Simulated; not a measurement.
# Timings for SnAs: PBE and r²SCAN

The system is a crystal of composition SnAs. A run at the r²SCAN level (2 atoms, 16×16×16 k mesh) needed 54 s, on 1 thread of an Intel Xeon at 2.7 GHz.

Cell: 2 atoms, space group I4mm, edges of 4.270 Å, angles of 124°, 124° and 83.2°, 25.66 Å³ per atom. Single points with forces and stress, computed with an electronic-structure code. Settings: a 16×16×16 k mesh; no spin polarisation. Each run used 1 thread of an Intel Xeon at 2.7 GHz.

| Method | Basis | Gap (eV) | Pressure (GPa) | Largest force (eV/Å) | Wall time | Notes |
| --- | --- | --- | --- | --- | --- | --- |
| PBE | PAW, 420 eV | none | 0.0 | 0.001 | 89 s | also bands on a path, DOS, Bader charges, populations and fields on a grid |
| r²SCAN | PAW, 500 eV | none | −1.8 | 0.109 | 54 s |  |

No ratio is drawn from the two times, since the runs differ in settings.

The r²SCAN run was launched with `dft run input.yaml --threads 1 --pin off --max-ram 2560MiB --backend cpu --events-out ev --progress --plain --runs-dir out`.

Times are wall-clock times, each measured once on a shared host, where other jobs can slow it. The program was a development build of December 2026, and later builds may differ in speed. The results hold for the settings shown, and need not be converged.
